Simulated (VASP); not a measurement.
The cost of calculations on NpSe

The system is a crystal of composition NpSe. A run at the HSE06 level (2 atoms, 6×6×6 k mesh) finished in 68 min in VASP, with 4 MPI ranks on an Intel Xeon Platinum 8488C (Sapphire Rapids).

Cell: 2 atoms, space group Pm-3m, edges of 3.675 Å, angles of 90°, 24.82 Å³ per atom. Single points with populations and fields on a grid, run with VASP 6.6.1.

Method     Basis                 k mesh  Gap (eV)  Pressure (GPa)  Net moment (μB)  Wall time  Hardware                                                  Notes
PBE+U+SOC  PAW (Np, Se), 500 eV  8×8×8   –         −0.3            –                31 min     1 MPI rank, AMD EPYC 9R14 (Zen 4)                         U = 4 eV on Np; noncollinear spin
HSE06      PAW (Np, Se), 450 eV  6×6×6   none      −6.0            4.98             68 min     4 MPI ranks, Intel Xeon Platinum 8488C (Sapphire Rapids)  spin-polarised

No cost ratio is given, since the runs differ in hardware and settings. The time of HSE06 includes a first step with PBE, which took 14 s. A busy host probably lengthened the run of HSE06.

Each step of the HSE06 run was launched with:
    mpirun -np 4 vasp_std > vasp.out

Each time is the wall time of a single run on a shared host, where other jobs can slow it. Some runs may not have reached the lowest state. The results hold for the settings shown, and need not be converged.
